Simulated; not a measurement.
# What HF and r²SCAN cost for CHBeGeO

CHBeGeO (SMILES [Be]1[CH]2[Ge][O+]12) has 5 atoms, and is taken here with a charge of +1 and with spin multiplicity 1. A run at the r²SCAN-D4/def2-SVP level (74 basis functions) finished in 1.8 s, on 2 threads of an Intel Xeon at 2.5 GHz (Skylake/Cascade Lake). Every run below took under ten seconds.

Neighbour distances include: Ge–O 1.86 Å, Ge–C 1.97 Å, C–O 1.57 Å, Be–O 1.52 Å. Single points, computed with an electronic-structure code. Each one ran with 2 threads of an Intel Xeon at 2.5 GHz (Skylake/Cascade Lake).

| Method | Basis | Energy (hartree) | Wall time | Notes |
| --- | --- | --- | --- | --- |
| r²SCAN-D4 | def2-SVP (74 functions) | −2204.88666 | 1.8 s | no search from other starts |
| HF | STO-3G (34 functions) | −2177.77577 | 0.37 s |  |

No ratio is drawn from the two times, since the runs differ in settings.

The r²SCAN-D4/def2-SVP run was launched with `dft run input.yaml --threads 2 --pin off --max-ram 4350MiB --events-out events.jsonl --progress --plain --runs-dir runs`.

Each time is the wall time of a single run on a shared host, where other jobs can slow it. The times of the program are those of a development build of December 2026. Unless noted, its times include a search for a lower state from other starts. The results hold for the settings shown, and need not be converged.
